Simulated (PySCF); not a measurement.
# What BP86 and ωB97X cost for C4H11S

C4H11S (SMILES CC(C)(C)[SH2+]) has 16 atoms, and is taken here with a charge of +1 and with spin multiplicity 1. A run at the ωB97X-D3(BJ)/def2-TZVP level (227 basis functions) took 10 s in PySCF, on 1 thread of an Intel Xeon 6975P-C (Granite Rapids).

Neighbour distances: C–S 1.91 Å, C–C 1.52 Å, S–H 1.36 Å, C–H 1.10 Å. Single points, computed with PySCF 2.14.0 (with in-house routines). Settings: density fitting. Each run used 1 thread of an Intel Xeon 6975P-C (Granite Rapids).

| Method | Basis | Energy (hartree) | HOMO–LUMO gap (eV) | Wall time | Notes |
| --- | --- | --- | --- | --- | --- |
| BP86-D3(BJ) | aug-cc-pVDZ (218 functions) | −557.03823 | 6.51 | 17 s |  |
| ωB97X-D3(BJ) | def2-TZVP (227 functions) | −557.22697 | 13.39 | 10 s | continuum solvent, diethylether |

No ratio is drawn from the two times, since the runs differ in settings.

Times are wall-clock times, each measured once on a shared host, where other jobs can slow it. The results hold for the settings shown, and need not be converged.
